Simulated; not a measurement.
# How long does HSE06 take for BeSiAs2?

The system is a crystal of composition BeSiAs2. A run at the HSE06 level (8 atoms, 4×4×4 k mesh) took 2.2 min, on one NVIDIA H100 GPU and 2 threads of an AMD EPYC 7R13 (Zen 3).

Cell: 8 atoms, space group R3m, edges of 12.472 Å, angles of 17.6°, 19.24 Å³ per atom. Single points with forces, stress and bands on a path, run with an electronic-structure code. Settings: no spin polarisation.

| Method | Basis | k mesh | Gap (eV) | Pressure (GPa) | Largest force (eV/Å) | Wall time | Hardware | Notes |
| --- | --- | --- | --- | --- | --- | --- | --- | --- |
| PBE | PAW, 420 eV | 8×8×8 | none | 1.6 | 0.363 | 27 s | 2 threads, AMD EPYC 7R13 (Zen 3) |  |
| r²SCAN | PAW, 500 eV | 8×8×8 | none | 0.0 | 0.003 | 49 s | 2 threads, AMD EPYC 7R13 (Zen 3) | also fields on a grid |
| HSE06 | PAW, 420 eV | 4×4×4 | none | −0.4 | 0.146 | 2.2 min | 1 × NVIDIA H100 + 2 threads, AMD EPYC 7R13 (Zen 3) | also fields on a grid |

No ratio to PBE is drawn for r²SCAN or HSE06, since the runs differ in hardware or settings.

Starting cell: 4 atoms, space group R3m, edges of 6.561 Å, angles of 33.7°, 19.31 Å³ per atom. Relaxations of cell and atoms, computed with an electronic-structure code. Settings: an 8×8×8 k mesh; no spin polarisation. Each run used 2 threads of an Arm Neoverse V2.

| Method | Basis | Relaxed volume (Å³/atom) | Gap (eV) | Wall time | Notes |
| --- | --- | --- | --- | --- | --- |
| LDA | PAW, 420 eV | 18.27 | none | 29 s | also fields on a grid |
| r²SCAN | PAW, 500 eV | 18.97 | 0.28 | 41 s |  |

No ratio is drawn from the two times, since the runs differ in settings.

Starting cell: 4 atoms, space group R3m, edges of 6.530 Å, angles of 33.6°, 18.97 Å³ per atom. Relaxation of cell and atoms, run with an electronic-structure code. Settings: plane waves to 420 eV with PAW; a 6×6×6 k mesh; no spin polarisation. HSE06 took 5.2 min on 2 threads of an Arm Neoverse V2. Result: relaxed volume 18.87 Å³/atom, gap 0.61 eV.

The HSE06 (relaxation) run was launched with `dft run input.yaml --threads 2 --pin off --max-ram 2211MiB --backend cpu --events-out ev --progress --plain --runs-dir out`.

Times are wall-clock times, each measured once on a host shared with other jobs, which makes it rough. Other jobs may have used the GPU too. The program was a development build of December 2026, and later builds may differ in speed. Gaps are read on the k mesh, which can miss the band edges. The 4×4×4 mesh is coarse, and a denser one would cost more. The results hold for the settings shown, and need not be converged.
